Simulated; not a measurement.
# The cost of calculations on Ti2S6

Ti2S6 has 8 atoms, and is taken here with a charge of −1 and with spin multiplicity 2. A run at the PBE0-D4/def2-TZVP level (312 basis functions) took 77 s, on 4 threads of an Arm Neoverse V2. Every run below took under five minutes.

Neighbour distances: Ti–Ti 2.81 Å, Ti–S 2.03 to 2.46 Å, S–S 2.12 Å. Single points, computed with an electronic-structure code. Settings: def2-TZVP (312 functions); unrestricted; no search from other starts. Each run used 4 threads of an Arm Neoverse V2.

| Method | Energy (hartree) | Wall time | Notes |
| --- | --- | --- | --- |
| PBE-D4 | −4087.18423 | 17 s | started from an earlier run |
| r²SCAN-D4 | −4088.39664 | 87 s | started from an earlier run |
| PBE0-D4 | −4087.36365 | 77 s |  |

No ratio to PBE-D4 is drawn for r²SCAN-D4 or PBE0-D4, because of different settings or a start from an earlier run.

The PBE0-D4 run was launched with `dft run in.yaml --threads 4 --pin off --events-out ev --progress --plain --max-ram 6963MiB`.

Times are wall-clock times, each measured once on a host shared with other jobs, which makes it rough. The times of the program are those of a development build of December 2026. The results hold for the settings shown, and need not be converged.
